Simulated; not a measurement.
How long does r²SCAN take for C3H10GeO2?

C3H10GeO2 (SMILES CO[CH2][GeH2][O]C) has 16 atoms, and is taken here as neutral and with spin multiplicity 1. A run at the r²SCAN-D4/def2-SVP level (152 basis functions) needed 2.1 s, on 4 threads of an Arm Neoverse V2. Every run below took under ten seconds.

Neighbour distances include: Ge–O 1.75 Å, Ge–C 2.00 Å, C–O 1.40 to 1.41 Å, Ge–H 1.49 to 1.52 Å. Single points, computed with an electronic-structure code. Each run used 4 threads of an Arm Neoverse V2.

Method     Basis                     Energy (hartree)  Wall time  Notes
r²SCAN-D4  def2-SVP (152 functions)  −2347.13494       2.1 s      no search from other starts
HF         STO-3G (53 functions)     −2317.49621       0.22 s

No ratio is drawn from the two times, since the runs differ in settings.

The r²SCAN-D4/def2-SVP run was launched with:
    dft run input.yaml --threads 4 --pin off --max-ram 7830MiB --events-out events.jsonl --progress --plain --runs-dir runs

Each time is the wall time of a single run on a shared host, where other jobs can slow it. The times of the program are those of a development build of December 2026. Unless noted, its times include a search for a lower state from other starts. The results hold for the settings shown, and need not be converged.
